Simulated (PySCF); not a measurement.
# The cost of calculations on C7H9N

C7H9N (SMILES C#CC1C=CCN1C) has 17 atoms, and is taken here as neutral and with spin multiplicity 1. A TDDFT calculation at the PBE0/def2-SVPD level (232 basis functions) took 88 s in PySCF, on 1 thread of an Intel Xeon Platinum 8488C (Sapphire Rapids).

Neighbour distances: C–N 1.44 to 1.46 Å, C–C 1.20 to 1.51 Å, C–H 1.05 to 1.11 Å. TDDFT calculations with polarisability, computed with PySCF 2.14.0 (with in-house routines). Settings: density fitting. Each one ran with 1 thread of an Intel Xeon Platinum 8488C (Sapphire Rapids).

| Method | Basis | Lowest singlet excitation (eV) | HOMO–LUMO gap (eV) | Wall time | Notes |
| --- | --- | --- | --- | --- | --- |
| BLYP | pcSseg-1 (181 functions) | 4.12 | 4.05 | 86 s | 3 singlets |
| PBE0 | def2-SVPD (232 functions) | 5.12 | 6.39 | 88 s | 6 singlets and 2 triplets; also fields on a grid |

No ratio is drawn from the two times, since the runs differ in settings.

Each time is the wall time of a single run on a host shared with other jobs, which makes it rough. Results belong to these settings; their convergence is not shown here.
